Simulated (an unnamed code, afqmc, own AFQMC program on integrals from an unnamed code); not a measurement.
# What PBE and CCSDT(Q) cost for BGeH3

BGeH3 has 5 atoms, and is taken here as neutral and with spin multiplicity 3, which need not be its ground state. A run at the CCSDT(Q)/cc-pVTZ level (115 basis functions) took 38 s in the unnamed code, on one NVIDIA H100 GPU and 2 threads of an AMD EPYC 7R13 (Zen 3).

Neighbour distances: B–Ge 1.89 Å, Ge–H 1.53 Å, B–H 1.18 Å. Single points, run with the unnamed code. Settings: unrestricted.

| Method | Basis | Energy (hartree) | Correlation energy (hartree) | Wall time | Hardware | Notes |
| --- | --- | --- | --- | --- | --- | --- |
| PBE | cc-pVTZ (115 functions) | −2103.18557 | – | 16 s | 1 × NVIDIA H100 + 2 threads, AMD EPYC 7R13 (Zen 3) |  |
| r²SCAN | cc-pVTZ (115 functions) | −2103.52641 | – | 11 s | 1 thread, AMD EPYC 7R13 (Zen 3) |  |
| HF | cc-pVTZ (115 functions) | −2101.71842 | – | 7.0 s | 1 thread, AMD EPYC 7R13 (Zen 3) |  |
| B3LYP | cc-pVTZ (115 functions) | −2103.60559 | – | 16 s | 1 × NVIDIA H100 + 2 threads, AMD EPYC 7R13 (Zen 3) |  |
| BHLYP | cc-pVTZ (115 functions) | −2103.51824 | – | 17 s | 1 × NVIDIA H100 + 2 threads, AMD EPYC 7R13 (Zen 3) |  |
| PBE0 | cc-pVTZ (115 functions) | −2103.25027 | – | 3.1 s | 1 thread, AMD EPYC 7R13 (Zen 3) |  |
| B2PLYP | cc-pVTZ (115 functions) | −2103.10325 | – | 20 s | 1 × NVIDIA H100 + 2 threads, AMD EPYC 7R13 (Zen 3) | 15 frozen orbitals |
| MP2 | def2-QZVPP (236 functions) | −2101.91404 | −0.19073 | 46 s | 1 thread, Arm Neoverse V1 | 15 frozen orbitals |
| RPA@PBE | cc-pVTZ (115 functions) | −2102.07276 | −0.38863 | 25 s | 1 × NVIDIA H100 + 2 threads, AMD EPYC 7R13 (Zen 3) | 15 frozen orbitals |
| CCSD(T) | def2-TZVPP (121 functions) | −2101.90154 | −0.22145 | 8.5 s | 1 × NVIDIA H100 + 1 thread, AMD EPYC 7R13 (Zen 3) | 15 frozen orbitals |
| CCSD(T) | def2-QZVPP (236 functions) | −2101.95494 | −0.23163 | 13 s | 1 × NVIDIA H100 + 1 thread, AMD EPYC 7R13 (Zen 3) | 15 frozen orbitals |
| CCSDT(Q) | cc-pVTZ (115 functions) | −2101.94129 | −0.22284 | 38 s | 1 × NVIDIA H100 + 2 threads, AMD EPYC 7R13 (Zen 3) | 15 frozen orbitals |

No ratio to PBE/cc-pVTZ is drawn for the higher levels, because of different hardware or settings or searches for a lower state. MP2/def2-QZVPP gives 82 % of the correlation energy of CCSD(T)/def2-QZVPP. A busy host probably lengthened several of these runs.

The geometry is the same as above. Single point, run with afqmc (an in-house AFQMC program). Settings: cc-pVTZ (115 functions); unrestricted; 10 correlated electrons; integrals made beforehand. AFQMC/HF (phaseless, with the HF trial state; statistical error 1.15 millihartree) result: energy −2101.94220 hartree.

Another geometry was used too. Neighbour distances: B–Ge 1.94 Å, Ge–H 1.53 to 1.61 Å, B–H 1.20 Å. The geometry need not be a minimum. Single points, computed with the unnamed code. Settings: cc-pVDZ (56 functions). Each one ran with 1 thread of an Arm Neoverse V2.

| Method | Energy (hartree) | Wall time | Notes |
| --- | --- | --- | --- |
| PBE | −2103.11932 | 1.2 s | unrestricted |
| SC-NEVPT2(2,8) | −2101.79842 | 5.5 s | frozen core; restricted open-shell; also forces |

No cost ratio is given, since the runs differ in settings.

The CCSDT(Q)/cc-pVTZ run was launched with `dft run in.yaml --threads 2 --pin off --events-out ev --progress --plain --max-ram 24576MiB --backend cuda --devices 0, --max-vram 18GiB`.

Times are wall-clock times, each measured once on a host shared with other jobs, which makes it rough. Other jobs may have used the GPU too. The times of the unnamed code are those of a development build of December 2026. Unless noted, its times include a search for a lower state from other starts. Results belong to these settings; their convergence is not shown here.
